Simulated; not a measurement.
# Timings for CH5BFNO: PBE, CCSD(T) and more

CH5BFNO (SMILES NB(O)CF) has 10 atoms, and is taken here as neutral and with spin multiplicity 1. A run at the CCSD(T)/def2-TZVPP level (225 basis functions) took 1.9 min, on 4 threads of an AMD EPYC 7R43 (Zen 3).

Neighbour distances include: C–F 1.40 Å, B–O 1.37 Å, B–N 1.40 Å, B–C 1.58 Å. Single points, run with an electronic-structure code. Each one ran with 4 threads of an AMD EPYC 7R43 (Zen 3).

| Method | Basis | Energy (hartree) | Correlation energy (hartree) | HOMO–LUMO gap (eV) | Dipole (D) | Wall time | Notes |
| --- | --- | --- | --- | --- | --- | --- | --- |
| PBE-D4 | def2-TZVPP (225 functions) | −295.67896 | – | 6.33 | 2.62 | 2.2 s | also forces |
| r²SCAN-D4 | def2-TZVPP (225 functions) | −295.86251 | – | 7.44 | 2.65 | 3.8 s | also forces |
| PBE0-D4 | def2-TZVPP (225 functions) | −295.69330 | – | 8.63 | – | 2.5 s |  |
| ωB97M-V | def2-TZVPP (225 functions) | −295.91265 | – | 12.34 | 2.67 | 9.5 s | also forces |
| ωB97X-V | def2-TZVPP (225 functions) | −295.91712 | – | 12.93 | – | 6.0 s |  |
| B2PLYP | def2-TZVPP (225 functions) | −295.80685 | – | – | – | 4.7 s | 5 frozen orbitals |
| MP2 | def2-QZVPP (435 functions) | −295.50452 | −1.04504 | – | – | 22 s | 5 frozen orbitals |
| CCSD(T) | def2-TZVPP (225 functions) | −295.47432 | −1.02857 | – | – | 1.9 min | 5 frozen orbitals |

At the same numerical settings on the same kind of machine, r²SCAN-D4/def2-TZVPP took about 1.8 times as long as PBE-D4/def2-TZVPP, and ωB97M-V/def2-TZVPP about 4.4 times. No ratio to PBE-D4/def2-TZVPP is drawn for the other higher levels, since the runs differ in settings.

The CCSD(T)/def2-TZVPP run was launched with `dft run in.yaml --threads 4 --pin off --events-out ev --progress --plain --max-ram 10444MiB`.

Times are wall-clock times, each measured once on a shared host, where other jobs can slow it. The times of the program are those of a development build of December 2026. Unless noted, its times include a search for a lower state from other starts. Results belong to these settings; their convergence is not shown here.
